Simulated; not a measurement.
What PBE and MP2 cost for C2H4BFSi

C2H4BFSi (SMILES FC1=CB1[SiH3]) has 9 atoms, and is taken here as neutral and with spin multiplicity 3, which need not be its ground state. A run at the MP2/cc-pVDZ level (94 basis functions) needed 58 s, on 1 thread of an Arm Neoverse V1. Every run below took under a minute.

Neighbour distances include: B–Si 1.99 Å, C–F 1.31 Å, C–C 1.33 Å, B–C 1.46 to 1.50 Å. Single points, run with an electronic-structure code. Settings: cc-pVDZ (94 functions); unrestricted. Hardware for each run: 1 thread of an Arm Neoverse V1.

Method  Energy (hartree)  Correlation energy (hartree)  Wall time  Notes
BLYP    −492.47218        –                             22 s
PBE     −492.15390        –                             20 s
r²SCAN  −492.40829        –                             55 s
HF      −490.85741        –                             34 s
B3LYP   −492.55190        –                             34 s
PBE0    −492.18662        –                             38 s
MP2     −491.42176        −0.56434                      58 s       9 frozen orbitals

No ratio to PBE is drawn for the higher levels, because of searches for a lower state.

The MP2 run was launched with:
    dft run in.yaml --threads 1 --pin off --max-ram 2610MiB --events-out events.jsonl --progress --plain --runs-dir runs

Each time is the wall time of a single run on a host shared with other jobs, which makes it rough. The times of the program are those of a development build of December 2026. Unless noted, its times include a search for a lower state from other starts. Results belong to these settings; their convergence is not shown here.
